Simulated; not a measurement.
# Si2NH3BrF at 2 levels of theory: results, times and hardware

Si2NH3BrF (SMILES F[SiH]=N[SiH2]Br) has 8 atoms, and is taken here as neutral and with spin multiplicity 1. A run at the r²SCAN-D4/def2-SVP level (111 basis functions) needed 4.2 s, on 2 threads of an Arm Neoverse N1. Every run below took under ten seconds.

Neighbour distances: Si–Br 2.21 Å, Si–F 1.60 Å, Si–N 1.61 to 1.71 Å, Si–H 1.44 to 1.46 Å. Single points, run with an electronic-structure code. Hardware for each run: 2 threads of an Arm Neoverse N1.

| Method | Basis | Energy (hartree) | Wall time | Notes |
| --- | --- | --- | --- | --- |
| r²SCAN-D4 | def2-SVP (111 functions) | −3308.89122 | 4.2 s | no search from other starts |
| HF | STO-3G (49 functions) | −3269.40038 | 0.49 s |  |

No cost ratio is given, since the runs differ in settings.

The r²SCAN-D4/def2-SVP run was launched with `dft run input.yaml --threads 2 --pin off --max-ram 4350MiB --events-out events.jsonl --progress --plain --runs-dir runs`.

Each time is the wall time of a single run on a host shared with other jobs, which makes it rough. The times of the program are those of a development build of December 2026. Unless noted, its times include a search for a lower state from other starts. Results belong to these settings; their convergence is not shown here.
